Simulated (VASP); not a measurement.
# Na3Cl: results and run times by method

The system is a crystal of composition Na3Cl. A run at the r²SCAN level (4 atoms, 8×8×3 k mesh) finished in 3.2 min in VASP, with 1 MPI rank on an AMD EPYC (Zen 5).

Cell: 4 atoms, space group P4/mmm, edges of 3.486, 3.486 and 9.487 Å, angles of 90°, 28.83 Å³ per atom. Single points with forces and stress, computed with VASP 6.6.1. Settings: no spin polarisation.

| Method | Basis | k mesh | Gap (eV) | Pressure (GPa) | Largest force (eV/Å) | Wall time | Hardware |
| --- | --- | --- | --- | --- | --- | --- | --- |
| PBE | PAW (Cl, Na_pv), 520 eV | 4×4×2 | none | 0.7 | 0.072 | 19 s | 1 MPI rank, AMD EPYC 9R45 (Zen 5) |
| r²SCAN | PAW (Cl, Na_pv), 550 eV | 8×8×3 | none | 0.2 | 0.001 | 3.2 min | 1 MPI rank, AMD EPYC (Zen 5) |

No ratio is drawn from the two times, since the runs differ in hardware and settings. The time of r²SCAN includes a first step with PBE, which took 40 s.

Each step of the r²SCAN run was launched with `mpirun -np 1 vasp_std > vasp.out`.

Each time is the wall time of a single run on a shared host, where other jobs can slow it. The 4×4×2 mesh is coarse, and a denser one would cost more. Results belong to these settings; their convergence is not shown here.
